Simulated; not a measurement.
# What SVWN5 and BHLYP cost for Si2H3O2F

Si2H3O2F (SMILES O[Si]1(F)O[SiH2]1) has 8 atoms, and is taken here as neutral and with spin multiplicity 3, which need not be its ground state. A run at the BHLYP-D3(BJ)-ATM/cc-pVDZ level (93 basis functions) needed 3.1 s, on 2 threads of an Arm Neoverse V1.

Neighbour distances include: Si–Si 2.18 Å, Si–F 1.59 Å, Si–O 1.62 to 1.72 Å, Si–H 1.48 Å. Single point with forces, run with an electronic-structure code. Settings: cc-pVDZ (93 functions); unrestricted; density fitting. BHLYP-D3(BJ)-ATM took 3.1 s on 2 threads of an Arm Neoverse V1. Result: energy −830.94291 hartree, dipole 1.80 D.

Another geometry was used too. Neighbour distances include: Si–Si 2.14 Å, Si–F 1.60 Å, Si–O 1.60 to 1.69 Å, Si–H 1.46 to 1.51 Å. The geometry need not be a minimum. Single point with forces, run with an electronic-structure code. Settings: def2-mTZVP (120 functions); unrestricted. SVWN5 took 8.5 s on 2 threads of an Arm Neoverse V1. Result: energy −827.15942 hartree, dipole 1.05 D.

The BHLYP-D3(BJ)-ATM/cc-pVDZ run was launched with `dft run in.yaml --threads 2 --pin off --events-out ev --progress --plain --max-ram 4352MiB`.

Times are wall-clock times, each measured once on a shared host, where other jobs can slow it. The program was a development build of December 2026, and later builds may differ in speed. Unless noted, its times include a search for a lower state from other starts. Results belong to these settings; their convergence is not shown here.
